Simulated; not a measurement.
# The cost of calculations on AgTe2

AgTe2 has 3 atoms, and is taken here with a charge of +1 and with spin multiplicity 3, which need not be its ground state. A run at the PBE0-D4/def2-TZVP level (140 basis functions) took 3.3 s, on 4 threads of an Arm Neoverse V2. Every run below took under ten seconds.

Neighbour distances: Te–Te 2.72 Å, Ag–Te 2.72 Å. Single points, run with an electronic-structure code. Settings: def2-TZVP (140 functions); unrestricted; no search from other starts; core potential. Hardware for each run: 4 threads of an Arm Neoverse V2.
- PBE-D4 (started from an earlier run): 2.1 s; energy −682.84768 hartree
- r²SCAN-D4 (started from an earlier run): 5.5 s; energy −683.09812 hartree
- PBE0-D4: 3.3 s; energy −682.85722 hartree

No ratio to PBE-D4 is drawn for r²SCAN-D4 or PBE0-D4, because of different settings or a start from an earlier run.

The PBE0-D4 run was launched with `dft run in.yaml --threads 4 --pin off --events-out ev --progress --plain --max-ram 3916MiB`.

Times are wall-clock times, each measured once on a shared host, where other jobs can slow it. The program was a development build of December 2026, and later builds may differ in speed. Results belong to these settings; their convergence is not shown here.
